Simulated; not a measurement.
# The cost of calculations on CH2BNOS

CH2BNOS has 7 atoms, and is taken here as neutral and with spin multiplicity 1. A run at the CCSD(T)/def2-TZVPP level (194 basis functions) finished in 74 s, on 2 threads of an Arm Neoverse V1. Every run below took under five minutes.

Neighbour distances include: B–S 1.77 Å, C–O 1.39 Å, B–O 1.43 Å, C–N 1.28 Å. Single points, run with an electronic-structure code. Hardware for each run: 2 threads of an Arm Neoverse V1.

| Method | Basis | Energy (hartree) | Correlation energy (hartree) | HOMO–LUMO gap (eV) | Dipole (D) | Wall time | Notes |
| --- | --- | --- | --- | --- | --- | --- | --- |
| LDA | def2-TZVPP (194 functions) | −589.47747 | – | 3.97 | – | 1.4 s |  |
| revPBE-D4 | def2-TZVPP (194 functions) | −592.33699 | – | 4.15 | – | 2.3 s |  |
| B97M-V | def2-TZVPP (194 functions) | −592.32749 | – | 4.94 | – | 9.5 s |  |
| r²SCAN-D4 | def2-TZVPP (194 functions) | −592.31552 | – | 4.70 | 0.15 | 5.5 s | also forces |
| CAM-B3LYP-D4 | def2-TZVPP (194 functions) | −592.37351 | – | 9.26 | – | 3.7 s |  |
| HSE06-D4 | def2-TZVPP (194 functions) | −592.07168 | – | 5.89 | – | 3.4 s |  |
| PBE0-D4 | def2-TZVPP (194 functions) | −592.08879 | – | 6.69 | – | 3.1 s |  |
| PBE-QIDH | def2-TZVPP (194 functions) | −591.96620 | – | – | – | 5.5 s | 9 frozen orbitals |
| MP2 | def2-QZVPP (358 functions) | −591.60558 | −0.90472 | – | – | 18 s | 9 frozen orbitals |
| RPA@PBE | def2-TZVPP (194 functions) | −591.95377 | −1.33285 | – | – | 6.0 s | 9 frozen orbitals |
| CCSD(T) | def2-TZVPP (194 functions) | −591.58768 | −0.90642 | – | – | 74 s | 9 frozen orbitals |

With matching settings and hardware, PBE-QIDH/def2-TZVPP took about 4.1 times as long as LDA/def2-TZVPP, RPA@PBE/def2-TZVPP about 4.4 times and CCSD(T)/def2-TZVPP about 54 times. No ratio to LDA/def2-TZVPP is drawn for r²SCAN-D4/def2-TZVPP or MP2/def2-QZVPP, since the runs differ in settings.

The CCSD(T)/def2-TZVPP run was launched with `dft run in.yaml --threads 2 --pin off --events-out ev --progress --plain --max-ram 4352MiB`.

Times are wall-clock times, each measured once on a host shared with other jobs, which makes it rough. The times of the program are those of a development build of December 2026. Unless noted, its times include a search for a lower state from other starts. The results hold for the settings shown, and need not be converged.
